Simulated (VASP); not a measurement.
How long does r²SCAN take for Be2LaSi2?

The system is a crystal of composition Be2LaSi2. A run at the r²SCAN level (5 atoms, 5×5×5 k mesh) finished in 2.1 min in VASP, with 1 MPI rank on an Intel Xeon. Every run below took under ten minutes.

Cell: 5 atoms, space group I4/mmm, edges of 3.909, 3.909 and 5.749 Å, angles of 70.1°, 70.1° and 90°, 15.41 Å³ per atom. Single points with forces and stress, run with VASP 6.6.1. Settings: no spin polarisation. Each run used 1 MPI rank on an Intel Xeon.

Method  Basis                     k mesh  Gap (eV)  Pressure (GPa)  Largest force (eV/Å)  Wall time  Notes
PBE     PAW (Be, La, Si), 600 eV  9×9×7   none      5.1             1.203                 5.5 min    symmetry off
revPBE  PAW (Be, La, Si), 600 eV  5×5×5   none      6.6             1.176                 17 s       also fields on a grid
r²SCAN  PAW (Be, La, Si), 660 eV  5×5×5   none      5.8             1.196                 2.1 min

No ratio to PBE is drawn for r²SCAN, since the runs differ in settings. The forces show that the atoms are well away from equilibrium. The time of r²SCAN includes a first step with PBE, which took 20 s.

Each step of the r²SCAN run was launched with:
    mpirun -np 1 vasp_std > vasp.out

Each time is the wall time of a single run on a host shared with other jobs, which makes it rough. The results hold for the settings shown, and need not be converged.
